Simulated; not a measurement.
# Al9Si18P9: results and run times by method

The system is an interface cell of composition Al9Si18P9. A run at the HSE06 level (36 atoms, 4×3×1 k mesh) needed 28 s, on one NVIDIA H100 GPU and 4 threads of an AMD EPYC 7R13 (Zen 3). Every run below took under a minute.

Cell: 36 atoms, edges of 3.842, 5.433 and 34.808 Å, angles of 90°. Single point with forces, populations and analysis of states, run with an electronic-structure code. Settings: plane waves to 420 eV with PAW; a 4×3×1 k mesh; no spin polarisation. HSE06 took 28 s on one NVIDIA H100 GPU and 4 threads of an AMD EPYC 7R13 (Zen 3). Result: gap 1.23 eV, largest force 0.035 eV/Å.

Another structure of this composition, at the start: 36 atoms, edges of 3.842, 5.433 and 34.781 Å, angles of 90°. Relaxation of the atoms and part of the cell, computed with an electronic-structure code. Further output: populations and fields on a grid. Settings: plane waves to 420 eV with PAW; a 6×4×1 k mesh; no spin polarisation. PBEsol took 11 s on one NVIDIA H100 GPU and 4 threads of an AMD EPYC 7R13 (Zen 3). Result: gap 0.53 eV.

The HSE06 run was launched with `dft run in.yaml --threads 4 --pin off --max-ram 42750MiB --runs-dir r --events-out ev --progress --plain --backend cuda --devices 0, --max-vram 37GiB`.

Each time is the wall time of a single run on a host shared with other jobs, which makes it rough. Other jobs may have used the GPU too. The program was a development build of December 2026, and later builds may differ in speed. Gaps lie between the cell's highest filled and lowest empty level on the k mesh. The results hold for the settings shown, and need not be converged.
